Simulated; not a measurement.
# How long does CCSD(T) take for C5H5NSSi?

C5H5NSSi (SMILES N#C[SiH2]c1cccs1) has 13 atoms, and is taken here as neutral and with spin multiplicity 1. A run at the CCSD(T)/def2-SVP level (145 basis functions) took 39 s, on 2 threads of an Intel Xeon at 2.7 GHz.

Neighbour distances include: C–S 1.71 to 1.73 Å, Si–C 1.85 to 1.86 Å, C–N 1.16 Å, C–C 1.37 to 1.42 Å. Single points, run with an electronic-structure code. Hardware for each run: 2 threads of an Intel Xeon at 2.7 GHz.

| Method | Basis | Energy (hartree) | Correlation energy (hartree) | Wall time | Notes |
| --- | --- | --- | --- | --- | --- |
| MP2 | def2-TZVPP (340 functions) | −934.53062 | −1.25949 | 23 s | 16 frozen orbitals |
| CCSD(T) | def2-SVP (145 functions) | −933.86667 | −1.11944 | 39 s | 16 frozen orbitals |

No cost ratio is given, since the runs differ in settings.

Another geometry was used too. Neighbour distances include: C–S 1.72 to 1.74 Å, Si–C 1.87 Å, C–N 1.15 Å, C–C 1.36 to 1.41 Å. Single point, run with an electronic-structure code. Settings: def2-SVP (145 functions); no search from other starts. r²SCAN-D4 took 3.3 s on 2 threads of an Intel Xeon at 2.7 GHz. Result: energy −935.36422 hartree, HOMO–LUMO gap 4.67 eV.

The CCSD(T)/def2-SVP run was launched with `dft run input.yaml --threads 2 --pin off --max-ram 5220MiB --events-out events.jsonl --progress --plain --runs-dir runs`.

Each time is the wall time of a single run on a host shared with other jobs, which makes it rough. The program was a development build of December 2026, and later builds may differ in speed. Unless noted, its times include a search for a lower state from other starts. The results hold for the settings shown, and need not be converged.
